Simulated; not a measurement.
How long does CCSD(T) take for C4H8BNSi?

C4H8BNSi (SMILES BC1=C(N)C=C[SiH2]1) has 15 atoms, and is taken here as neutral and with spin multiplicity 1. A run at the CCSD(T)/def2-SVP level (142 basis functions) needed 13 s, on 2 threads of an Intel Xeon 6975P-C (Granite Rapids). Every run below took under a minute.

Neighbour distances include: Si–C 1.86 to 1.90 Å, C–N 1.34 Å, C–C 1.35 to 1.49 Å, B–C 1.50 Å. Single points, run with an electronic-structure code. Each run used 2 threads of an Intel Xeon 6975P-C (Granite Rapids).

Method   Basis                       Energy (hartree)  Correlation energy (hartree)  Wall time  Notes
MP2      def2-TZVPP (340 functions)  −525.32373        −1.05688                      11 s       11 frozen orbitals
CCSD(T)  def2-SVP (142 functions)    −524.86833        −0.96443                      13 s       11 frozen orbitals

No cost ratio is given, since the runs differ in settings.

Another geometry was used too. Neighbour distances include: Si–C 1.88 to 1.89 Å, C–N 1.35 Å, C–C 1.33 to 1.46 Å, B–C 1.51 Å. Single point, run with an electronic-structure code. Settings: def2-SVP (142 functions); no search from other starts. r²SCAN-D4 took 1.6 s on 2 threads of an Intel Xeon 6975P-C (Granite Rapids). Result: energy −525.86767 hartree, HOMO–LUMO gap 3.01 eV.

The CCSD(T)/def2-SVP run was launched with:
    dft run input.yaml --threads 2 --pin off --max-ram 5220MiB --events-out events.jsonl --progress --plain --runs-dir runs

Times are wall-clock times, each measured once on a shared host, where other jobs can slow it. The times of the program are those of a development build of December 2026. Unless noted, its times include a search for a lower state from other starts. The results hold for the settings shown, and need not be converged.
